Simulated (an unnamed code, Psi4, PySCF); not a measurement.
# What PBE and CCSD(T) cost for SF6

SF6 (SMILES FS(F)(F)(F)(F)F) has 7 atoms, and is taken here as neutral and with spin multiplicity 1. A run at the CCSD(T)/def2-TZVPP level (228 basis functions) finished in 79 s in the unnamed code, on 4 threads of an Intel Xeon at 2.7 GHz.

Neighbour distances: S–F 1.57 Å. Single points, computed with the unnamed code.

| Method | Basis | Energy (hartree) | Correlation energy (hartree) | HOMO–LUMO gap (eV) | Wall time | Hardware | Notes |
| --- | --- | --- | --- | --- | --- | --- | --- |
| LDA | def2-TZVPP (228 functions) | −992.38109 | – | 7.59 | 1.5 s | 4 threads, Intel Xeon at 2.7 GHz |  |
| revPBE-D4 | def2-TZVPP (228 functions) | −997.21320 | – | 7.75 | 2.7 s | 4 threads, Intel Xeon at 2.7 GHz |  |
| B97M-V | def2-TZVPP (228 functions) | −997.16646 | – | 9.04 | 7.0 s | 4 threads, Intel Xeon at 2.7 GHz |  |
| r²SCAN-D4 | def2-TZVPP (228 functions) | −997.23085 | – | 8.64 | 5.5 s | 4 threads, Intel Xeon at 2.7 GHz | also forces |
| HSE06-D4 | def2-TZVPP (228 functions) | −996.75701 | – | 10.52 | 4.1 s | 4 threads, Intel Xeon at 2.7 GHz |  |
| PBE0-D4 | def2-TZVPP (228 functions) | −996.78733 | – | 11.32 | 4.7 s | 4 threads, Intel Xeon at 2.7 GHz |  |
| r²SCANh-D4 | def2-TZVPP (228 functions) | −997.19278 | – | 9.96 | 5.5 s | 4 threads, Intel Xeon at 2.7 GHz |  |
| B2PLYP | def2-TZVPP (228 functions) | −997.03963 | – | – | 6.5 s | 4 threads, Intel Xeon at 2.7 GHz | 11 frozen orbitals |
| MP2 | def2-QZVPP (412 functions) | −996.27962 | −1.88804 | – | 22 s | 4 threads, Intel Xeon at 2.7 GHz | 11 frozen orbitals |
| RPA@PBE | def2-TZVPP (228 functions) | −996.77784 | −2.53521 | – | 6.0 s | 4 threads, Intel Xeon at 2.7 GHz | 11 frozen orbitals |
| CCSD(T) | cc-pV(T+d)Z (219 functions) | −996.09927 | −1.77855 | – | 14 s | 1 × NVIDIA H100 + 2 threads, AMD EPYC 7R13 (Zen 3) | 11 frozen orbitals |
| CCSD(T) | def2-TZVPP (228 functions) | −996.12015 | −1.76998 | – | 79 s | 4 threads, Intel Xeon at 2.7 GHz | 11 frozen orbitals |

On like hardware and at like settings, B2PLYP/def2-TZVPP took about 4.5 times as long as LDA/def2-TZVPP, RPA@PBE/def2-TZVPP about 4.1 times and CCSD(T)/def2-TZVPP about 54 times. No ratio to LDA/def2-TZVPP is drawn for r²SCAN-D4/def2-TZVPP, MP2/def2-QZVPP or CCSD(T)/cc-pV(T+d)Z, since the runs differ in hardware or settings.

Another geometry was used too. Neighbour distances: S–F 1.59 Å. Single points, run with PySCF 2.14.0.

| Method | Basis | Energy (hartree) | Correlation energy (hartree) | HOMO–LUMO gap (eV) | Hardware | Notes |
| --- | --- | --- | --- | --- | --- | --- |
| PBE | def2-SVP (102 functions) | −995.82053 | – | 6.82 | 1 thread, Intel Xeon at 2.5 GHz (Skylake/Cascade Lake) | also forces |
| HF | def2-SVP (102 functions) | −993.36777 | – | 21.72 | 1 thread, Intel Xeon at 2.5 GHz (Skylake/Cascade Lake) | also forces |
| PBE0 | def2-SVP (102 functions) | −995.83556 | – | 10.42 | 1 thread, Intel Xeon at 2.5 GHz (Skylake/Cascade Lake) | also forces |
| MP2 | def2-SVP (102 functions) | −994.66051 | −1.29274 | – | 1 thread, Arm Neoverse V1 | 11 frozen orbitals |
| G₀W₀@SVWN5 | 6-31G* (102 functions) | – | – | 15.78 | 1 thread, Arm Neoverse V1 |  |
| CCSD | 6-31G** (102 functions) | −995.17784 | −1.20281 | – | 1 thread, Intel Xeon at 2.5 GHz (Skylake/Cascade Lake) | 11 frozen orbitals |

No ratio to PBE/def2-SVP is drawn for the higher levels, because of different hardware or settings or possibly different loads on the hosts. The GW gap is that between quasiparticle levels.

Neighbour distances at the start: S–F 1.57 Å. Geometry optimisations, computed with the unnamed code.

| Method | Basis | Energy (hartree) | Correlation energy (hartree) | Wall time | Hardware | Notes |
| --- | --- | --- | --- | --- | --- | --- |
| PBE | cc-pV(T+d)Z (219 functions) | −996.73526 | – | 6.8 s | 4 threads, Intel Xeon Platinum 8375C (Ice Lake) |  |
| r²SCAN | cc-pV(T+d)Z (219 functions) | −997.20229 | – | 13 s | 4 threads, Intel Xeon Platinum 8375C (Ice Lake) |  |
| ωB97M-V | cc-pV(T+d)Z (219 functions) | −997.29951 | – | 24 s | 4 threads, Intel Xeon Platinum 8375C (Ice Lake) |  |
| B2PLYP | cc-pV(T+d)Z (219 functions) | −997.01307 | – | 41 s | 4 threads, Intel Xeon 6975P-C (Granite Rapids) | 11 frozen orbitals |
| MP2 | cc-pV(T+d)Z (219 functions) | −996.05252 | −1.73109 | 45 s | 4 threads, Intel Xeon 6975P-C (Granite Rapids) | 11 frozen orbitals |
| CCSD(T) | cc-pV(D+d)Z | −995.37337 | −1.33424 | 2.6 min | 4 threads, Intel Xeon 6975P-C (Granite Rapids) | 11 frozen orbitals; no search from other starts |

No ratio to PBE/cc-pV(T+d)Z is drawn for the higher levels, because of different hardware or settings or possibly different numbers of steps.

Neighbour distances: S–F 1.57 Å. Single points, run with Psi4 1.11. Settings: 6-31G* (102 functions).

| Method | Energy (hartree) | Correlation energy (hartree) | HOMO–LUMO gap (eV) | Hardware | Notes |
| --- | --- | --- | --- | --- | --- |
| PBE | −996.37851 | – | 7.49 | 1 thread, AMD EPYC 7R43 (Zen 3) | also forces |
| r²SCAN | −996.84658 | – | 8.45 | 1 thread, AMD EPYC 7R43 (Zen 3) |  |
| HF | −993.98071 | – | 22.56 | 1 thread, AMD EPYC 7R43 (Zen 3) |  |
| PBE0 | −996.40973 | – | 11.15 | 1 thread, AMD EPYC 9R45 (Zen 5) | also forces |
| B2PLYP | −996.50515 | – | – | 1 thread, Intel Xeon Platinum 8488C (Sapphire Rapids) | 11 frozen orbitals; density fitting for correlation |
| MP2 | −995.17397 | −1.19326 | – | 1 thread, AMD EPYC 7R43 (Zen 3) | 11 frozen orbitals |
| MP3 | −995.15644 | −1.17573 | – | 1 thread, AMD EPYC 9R45 (Zen 5) | 11 frozen orbitals |
| CCSD | −995.17469 | −1.19398 | – | 1 thread, AMD EPYC 7R43 (Zen 3) | 11 frozen orbitals |

MP2 gives 100 % of the correlation energy of CCSD.

The CCSD(T)/def2-TZVPP run was launched with `dft run in.yaml --threads 4 --pin off --events-out ev --progress --plain --max-ram 10444MiB`.

Each time is the wall time of a single run on a host shared with other jobs, which makes it rough. Other jobs may have used the GPU too. The times of the unnamed code are those of a development build of December 2026. Unless noted, its times include a search for a lower state from other starts. Results belong to these settings; their convergence is not shown here.
